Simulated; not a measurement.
How long does RPA@PBE take for C6H18Mo?

C6H18Mo has 25 atoms, and is taken here as neutral and with spin multiplicity 1. A run at the RPA@PBE/def2-TZVP level (334 basis functions) finished in 18 s, on 4 threads of an Arm Neoverse V2, building on an earlier run. Every run below took under a minute.

Neighbour distances: Mo–C 2.11 to 2.19 Å, C–H 1.10 to 1.11 Å. Single points, run with an electronic-structure code. Settings: no search from other starts. Hardware for each run: 4 threads of an Arm Neoverse V2.

Method     Basis                      Energy (hartree)  Correlation energy (hartree)  HOMO–LUMO gap (eV)  Dipole (D)  Wall time  Notes
PBE-D4     def2-TZVP (334 functions)  −307.37503        –                             2.77                1.47        6.5 s      core potential; started from an earlier run; also forces
r²SCAN-D4  def2-TZVP (334 functions)  −307.56695        –                             3.10                –           10 s       core potential; started from an earlier run
HF         STO-3G (75 functions)      −4170.73698       –                             12.80               –           0.65 s
B3LYP-D4   def2-TZVP (334 functions)  −307.74297        –                             4.40                –           9.0 s      core potential; started from an earlier run
PBE0-D4    def2-TZVP (334 functions)  −307.35869        –                             4.82                –           8.5 s      core potential; started from an earlier run
ωB97M-V    def2-TZVP (334 functions)  −307.38571        –                             9.07                –           25 s       core potential; started from an earlier run
MP2        def2-TZVP (334 functions)  −306.71521        −1.62359                      –                   –           10 s       6 frozen orbitals; core potential; started from an earlier run
RPA@PBE    def2-TZVP (334 functions)  −307.56209        −2.56586                      –                   –           18 s       6 frozen orbitals; core potential; started from an earlier run

No ratio to PBE-D4/def2-TZVP is drawn for the higher levels, since the runs differ in settings.

The RPA@PBE/def2-TZVP run was launched with:
    dft run in.yaml --threads 4 --pin off --events-out ev --progress --plain --max-ram 4787MiB

Times are wall-clock times, each measured once on a shared host, where other jobs can slow it. The times of the program are those of a development build of December 2026. The results hold for the settings shown, and need not be converged.
